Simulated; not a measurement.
ZnH12O6: results and run times by method

ZnH12O6 has 19 atoms, and is taken here with a charge of +2 and with spin multiplicity 1. A geometry optimisation at the PBE0-D4/def2-TZVP level (306 basis functions) needed 27 s, on 4 threads of an Intel Xeon 6975P-C (Granite Rapids). Every run below took under a minute.

Neighbour distances at the start: Zn–O 2.10 Å, O–H 0.98 Å. Geometry optimisations, run with an electronic-structure code.

Method   Basis                      Energy (hartree)  Wall time  Hardware
PBE-D4   def2-SVP (175 functions)   −2236.14158       16 s       4 threads, AMD EPYC 7R43 (Zen 3)
HF       def2-SVP (175 functions)   −2233.00261       18 s       4 threads, AMD EPYC 7R43 (Zen 3)
PBE0-D4  def2-TZVP (306 functions)  −2236.98720       27 s       4 threads, Intel Xeon 6975P-C (Granite Rapids)

No ratio to PBE-D4/def2-SVP is drawn for PBE0-D4/def2-TZVP, since the runs differ in hardware and settings.

The PBE0-D4/def2-TZVP run was launched with:
    dft run input.yaml --threads 4 --pin off --max-ram 10240MiB --backend cpu --events-out ev --progress --plain --runs-dir out

Each time is the wall time of a single run on a host shared with other jobs, which makes it rough. The times of the program are those of a development build of December 2026. Unless noted, its times include a search for a lower state from other starts. Results belong to these settings; their convergence is not shown here.
